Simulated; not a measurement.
# What r²SCAN and CCSD(T) cost for CH3AlMgO

CH3AlMgO has 7 atoms, and is taken here as neutral and with spin multiplicity 1. A run at the CCSD(T)/def2-TZVP level (149 basis functions) needed 53 s, on 1 thread of an Arm Neoverse V1.

Neighbour distances include: Mg–Al 2.66 Å, Al–O 1.64 Å, Mg–O 1.87 Å, Al–C 2.05 Å. Single points, computed with an electronic-structure code. Each run used 1 thread of an Arm Neoverse V1.

| Method | Basis | Energy (hartree) | Wall time | Notes |
| --- | --- | --- | --- | --- |
| r²SCAN-D4 | def2-SVP (79 functions) | −557.31423 | 2.5 s | no search from other starts |
| HF | STO-3G (31 functions) | −549.07591 | 0.18 s |  |

No ratio is drawn from the two times, since the runs differ in settings.

Another geometry was used too. Neighbour distances include: Mg–Al 2.56 Å, Al–O 1.72 Å, Mg–O 1.87 Å, Al–C 1.99 Å. Single point, run with an electronic-structure code. Settings: def2-TZVP (149 functions). CCSD(T) (8 frozen orbitals) took 53 s on 1 thread of an Arm Neoverse V1. Result: energy −556.81480 hartree, correlation energy −0.73498 hartree.

The CCSD(T)/def2-TZVP run was launched with `dft run input.yaml --threads 1 --pin off --max-ram 2610MiB --events-out events.jsonl --progress --plain --runs-dir runs`.

Times are wall-clock times, each measured once on a shared host, where other jobs can slow it. The times of the program are those of a development build of December 2026. Unless noted, its times include a search for a lower state from other starts. The results hold for the settings shown, and need not be converged.
